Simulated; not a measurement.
Timings for Al2N3: PBE and r²SCAN

The system is a crystal of composition Al2N3. A run at the r²SCAN level (5 atoms, 12×12×12 k mesh) finished in 31 s, on 1 thread of an Intel Xeon at 2.5 GHz (Skylake/Cascade Lake). Every run below took under five minutes.

Cell: 5 atoms, space group R-3m, edges of 6.141 Å, angles of 27.4°, 8.66 Å³ per atom. Single points with forces and stress, run with an electronic-structure code. Settings: a 12×12×12 k mesh; no spin polarisation. Each one ran with 1 thread of an Intel Xeon at 2.5 GHz (Skylake/Cascade Lake).

Method  Basis        Gap (eV)  Pressure (GPa)  Largest force (eV/Å)  Wall time  Notes
PBE     PAW, 420 eV  none      0.0             0.002                 2.7 min    also bands on a path, DOS, Bader charges and populations
r²SCAN  PAW, 500 eV  none      −5.8            0.087                 31 s

No ratio is drawn from the two times, since the runs differ in settings.

The r²SCAN run was launched with:
    dft run input.yaml --threads 1 --pin off --max-ram 2560MiB --backend cpu --events-out ev --progress --plain --runs-dir out

Times are wall-clock times, each measured once on a host shared with other jobs, which makes it rough. The times of the program are those of a development build of December 2026. The results hold for the settings shown, and need not be converged.
